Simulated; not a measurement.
# Timings for C5H7N2O2: r²SCAN and PBE0

C5H7N2O2 (SMILES Cc1[nH]cc(C(=O)O)[nH+]1) has 16 atoms, and is taken here with a charge of +1 and with spin multiplicity 3, which need not be its ground state. A run at the PBE0/def2-SVPD level (242 basis functions) finished in 14 s, on 4 threads of an Arm Neoverse V2.

Neighbour distances include: C–O 1.20 to 1.34 Å, C–N 1.34 to 1.39 Å, C–C 1.37 to 1.48 Å, O–H 0.98 Å. Single point, computed with an electronic-structure code. Settings: def2-SVPD (242 functions); unrestricted. PBE0 took 14 s on 4 threads of an Arm Neoverse V2. Result: energy −453.54444 hartree.

Another geometry was used too. Neighbour distances include: C–O 1.19 to 1.33 Å, C–N 1.33 to 1.37 Å, C–C 1.37 to 1.49 Å, O–H 0.97 Å. Single point, computed with an electronic-structure code. Settings: def2-SVP (161 functions); unrestricted; no search from other starts. r²SCAN-D4 took 9.3 s on 4 threads of an Arm Neoverse V2. Result: energy −453.77530 hartree.

The PBE0/def2-SVPD run was launched with `dft run input.yaml --threads 4 --pin off --max-ram 7830MiB --events-out events.jsonl --progress --plain --runs-dir runs`.

Each time is the wall time of a single run on a host shared with other jobs, which makes it rough. The program was a development build of December 2026, and later builds may differ in speed. Unless noted, its times include a search for a lower state from other starts. The results hold for the settings shown, and need not be converged.
